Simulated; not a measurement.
The cost of calculations on LiZn15S16

The system is a supercell of composition LiZn15S16 with a charge of +1 per cell. A run at the HSE06 level (32 atoms, 1×1×1 shifted k mesh) took 2.0 min, on 8 threads of an Intel Xeon Platinum 8375C (Ice Lake), building on an earlier run.

Cell: 32 atoms, edges of 9.429 Å, angles of 109.5°, 20.16 Å³ per atom. Single points with forces, run with an electronic-structure code. Settings: a 1×1×1 shifted k mesh; spin-polarised; total moment held. Each run used 8 threads of an Intel Xeon Platinum 8375C (Ice Lake).

Method  Basis                         Gap (eV)  Largest force (eV/Å)  Net moment (μB)  Wall time  Notes
PBE     PAW (an earlier set), 550 eV  0.04      0.081                 2.00             12 s
r²SCAN  PAW (an earlier set), 500 eV  0.07      0.149                 2.00             20 s
HSE06   PAW (an earlier set), 420 eV  –         0.122                 –                2.0 min    started from an earlier run; also populations, field gradients and analysis of states

No ratio to PBE is drawn for r²SCAN or HSE06, since the runs differ in settings. At one k point in this cell, the results of HSE06 may be off.

The HSE06 run was launched with:
    dft run input.yaml --threads 8 --pin off --max-ram 19783MiB --backend cpu --events-out ev --progress --plain --runs-dir out

Each time is the wall time of a single run on a host shared with other jobs, which makes it rough. The times of the program are those of a development build of December 2026. With spin, its times can include a search for a lower state. Gaps lie between the cell's highest filled and lowest empty level on the k mesh. The 1×1×1 mesh is coarse, and a denser one would cost more. Results belong to these settings; their convergence is not shown here.
